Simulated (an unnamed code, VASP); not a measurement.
# What PBE and HSE06 cost for Ba2CaOsO6

The system is a crystal of composition Ba2CaOsO6. A run at the HSE06 level (10 atoms, 2×2×2 k mesh) needed 6.3 min in VASP, with 1 MPI rank on an AMD EPYC 9R14 (Zen 4).

Starting cell: 10 atoms, space group Fm-3m, edges of 5.911 Å, angles of 60°, 14.60 Å³ per atom. Relaxation of the atoms, run with the unnamed code. Further output: populations. Settings: plane waves to 420 eV with PAW; an 8×8×8 k mesh; spin-polarised; PBE. Result: no gap, net moment 1.94 μB.

Another cell: 10 atoms, space group Fm-3m, edges of 5.905 Å, angles of 60°, 14.56 Å³ per atom. Single point with forces, stress and fields on a grid, computed with VASP 6.6.1. Settings: plane waves to 520 eV with PAW (Ba_sv, Ca_sv, O, Os); a 2×2×2 k mesh; no spin polarisation. HSE06 (PRECFOCK = Fast) took 6.3 min with 1 MPI rank on an AMD EPYC 9R14 (Zen 4). Result: no gap, pressure −1.5 GPa, largest force 1.234 eV/Å.

The forces show that the atoms are well away from equilibrium. The time of HSE06 includes a first step with PBE, which took 30 s.

Each step of the HSE06 run was launched with `mpirun -np 1 vasp_std > vasp.out`.

Times are wall-clock times, each measured once on a shared host, where other jobs can slow it. The unnamed code was a development build of December 2026. The 2×2×2 mesh is coarse, and a denser one would cost more. The results hold for the settings shown, and need not be converged.
